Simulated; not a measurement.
# How long does r²SCAN take for GeSiPH4F?

GeSiPH4F (SMILES F[P]([SiH3])#[GeH]) has 8 atoms, and is taken here as neutral and with spin multiplicity 1. A run at the r²SCAN-D4/def2-SVP level (102 basis functions) needed 1.6 s, on 2 threads of an Intel Xeon Platinum 8259CL (Cascade Lake).

Neighbour distances include: Ge–P 2.32 Å, Si–P 2.26 Å, P–F 1.68 Å, Ge–H 1.62 Å. Single points, run with an electronic-structure code. Each run used 2 threads of an Intel Xeon Platinum 8259CL (Cascade Lake).

| Method | Basis | Energy (hartree) | HOMO–LUMO gap (eV) | Wall time | Notes |
| --- | --- | --- | --- | --- | --- |
| r²SCAN-D4 | def2-SVP (102 functions) | −2809.44028 | 2.27 | 1.6 s | no search from other starts |
| HF | STO-3G (45 functions) | −2774.57870 | – | 0.36 s |  |

No ratio is drawn from the two times, since the runs differ in settings.

The r²SCAN-D4/def2-SVP run was launched with `dft run input.yaml --threads 2 --pin off --max-ram 4350MiB --events-out events.jsonl --progress --plain --runs-dir runs`.

Times are wall-clock times, each measured once on a host shared with other jobs, which makes it rough. The times of the program are those of a development build of December 2026. Unless noted, its times include a search for a lower state from other starts. Results belong to these settings; their convergence is not shown here.
